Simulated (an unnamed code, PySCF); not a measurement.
C3H6BFSi at 6 levels of theory: results, times and hardware

C3H6BFSi (SMILES F[SiH]1C=CBC1) has 12 atoms, and is taken here as neutral and with spin multiplicity 1. A run at the CCSD(T)/def2-SVP level (118 basis functions) finished in 17 s in the unnamed code, on 2 threads of an Intel Xeon at 2.7 GHz.

Neighbour distances include: Si–F 1.65 Å, Si–C 1.88 to 1.89 Å, C–C 1.37 Å, B–C 1.56 to 1.58 Å. Single points, computed with the unnamed code. Each run used 2 threads of an Intel Xeon at 2.7 GHz.

Method   Basis                       Energy (hartree)  Correlation energy (hartree)  HOMO–LUMO gap (eV)  Dipole (D)  Wall time  Notes
PBE0     def2-SVPD (175 functions)   −531.50913        –                             6.38                1.42        7.2 s      also forces
MP2      def2-TZVPP (281 functions)  −531.26593        −0.94499                      –                   –           12 s       10 frozen orbitals
CCSD(T)  def2-SVP (118 functions)    −530.76317        −0.83185                      –                   –           17 s       10 frozen orbitals

No ratio to PBE0/def2-SVPD is drawn for MP2/def2-TZVPP or CCSD(T)/def2-SVP, since the runs differ in settings.

Another geometry was used too. Neighbour distances include: Si–F 1.63 Å, Si–C 1.87 Å, C–C 1.36 Å, B–C 1.56 to 1.57 Å. NMR calculations, computed with PySCF 2.14.0 (with in-house routines). Settings: pcSseg-1 (139 functions); density fitting. Hardware for each run: 1 thread of an Arm Neoverse V1.

Method  Mean C shielding (ppm)  Mean H shielding (ppm)  HOMO–LUMO gap (eV)
PBE     56.1                    25.92                   4.26
B3LYP   55.8                    26.34                   6.03

Another geometry was used too. Neighbour distances include: Si–F 1.62 Å, Si–C 1.88 to 1.90 Å, C–C 1.35 Å, B–C 1.55 to 1.58 Å. Single point, computed with the unnamed code. Settings: def2-SVP (118 functions); no search from other starts. r²SCAN-D4 took 1.8 s on 2 threads of an Intel Xeon at 2.7 GHz. Result: energy −531.72641 hartree.

The CCSD(T)/def2-SVP run was launched with:
    dft run input.yaml --threads 2 --pin off --max-ram 4350MiB --events-out events.jsonl --progress --plain --runs-dir runs

Each time is the wall time of a single run on a shared host, where other jobs can slow it. The times of the unnamed code are those of a development build of December 2026. Unless noted, its times include a search for a lower state from other starts. Results belong to these settings; their convergence is not shown here.
